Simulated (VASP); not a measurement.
# SiC3 at 2 levels of theory: results, times and hardware

The system is a periodic cell of composition SiC3. A run at the r²SCAN level (32 atoms, 4×4×4 k mesh) finished in 3.8 h in VASP, with 1 MPI rank on an AMD EPYC (Zen 5).

Cell: 32 atoms, space group P1, edges of 9.896 Å, angles of 33.2°, 8.10 Å³ per atom. Single point with forces and stress, run with VASP 6.6.1. Settings: plane waves to 580 eV with PAW (C, Si); a 4×4×4 k mesh; no spin polarisation. r²SCAN took 3.8 h with 1 MPI rank on an AMD EPYC (Zen 5). Result: gap 1.60 eV, pressure 4.4 GPa, largest force 5.081 eV/Å.

The forces show that the atoms are well away from equilibrium. The time of r²SCAN includes a first step with PBE, which took 70 min.

Cell: 32 atoms, space group P1, edges of 9.896 Å, angles of 33.2°, 8.10 Å³ per atom. Its atoms' positions may differ from those above. Single point with forces and stress, computed with VASP 6.6.1. Settings: plane waves to 520 eV with PAW (C, Si); a 4×4×4 k mesh; no spin polarisation. PBE took 1.8 h with 1 MPI rank on a virtual AMD Turin. Result: gap 0.90 eV, pressure 5.0 GPa, largest force 3.587 eV/Å.

The forces show that the atoms are well away from equilibrium. A busy host probably lengthened the run of PBE.

Each step of the r²SCAN run was launched with `mpirun -np 1 vasp_std > vasp.out`.

Times are wall-clock times, each measured once on a host shared with other jobs, which makes it rough. Gaps are read on the k mesh, which can miss the band edges. Results belong to these settings; their convergence is not shown here.
